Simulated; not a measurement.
# How long does CCSD(T) take for CH6AsBOSi?

CH6AsBOSi has 11 atoms, and is taken here as neutral and with spin multiplicity 1. A run at the CCSD(T)/def2-TZVPP level (267 basis functions) finished in 4.1 min, on 4 threads of an Arm Neoverse V2. Every run below took under five minutes.

Neighbour distances include: Si–As 2.37 Å, B–As 2.04 Å, Si–O 1.65 Å, Si–C 1.88 Å. Single points, run with an electronic-structure code. Hardware for each run: 4 threads of an Arm Neoverse V2.

| Method | Basis | Energy (hartree) | Correlation energy (hartree) | HOMO–LUMO gap (eV) | Dipole (D) | Wall time | Notes |
| --- | --- | --- | --- | --- | --- | --- | --- |
| PBE-D4 | def2-TZVPP (267 functions) | −2666.61613 | – | 3.66 | 1.08 | 2.9 s | also forces |
| r²SCAN-D4 | def2-TZVPP (267 functions) | −2667.16377 | – | 4.17 | 1.10 | 6.0 s | also forces |
| PBE0-D4 | def2-TZVPP (267 functions) | −2666.72354 | – | 5.57 | – | 3.7 s |  |
| ωB97M-V | def2-TZVPP (267 functions) | −2667.06598 | – | 9.48 | 1.06 | 14 s | also forces |
| ωB97X-V | def2-TZVPP (267 functions) | −2666.97779 | – | 9.84 | – | 9.5 s |  |
| B2PLYP | def2-TZVPP (267 functions) | −2666.66352 | – | – | – | 7.0 s | 17 frozen orbitals |
| MP2 | def2-QZVPP (510 functions) | −2665.44180 | −1.22957 | – | – | 28 s | 17 frozen orbitals |
| CCSD(T) | def2-TZVPP (267 functions) | −2665.12590 | −0.97408 | – | – | 4.1 min | 17 frozen orbitals |

With matching settings and hardware, r²SCAN-D4/def2-TZVPP took about 2.1 times as long as PBE-D4/def2-TZVPP, and ωB97M-V/def2-TZVPP about 4.7 times. No ratio to PBE-D4/def2-TZVPP is drawn for the other higher levels, since the runs differ in settings.

The CCSD(T)/def2-TZVPP run was launched with `dft run in.yaml --threads 4 --pin off --events-out ev --progress --plain --max-ram 10444MiB`.

Times are wall-clock times, each measured once on a shared host, where other jobs can slow it. The times of the program are those of a development build of December 2026. Unless noted, its times include a search for a lower state from other starts. The results hold for the settings shown, and need not be converged.
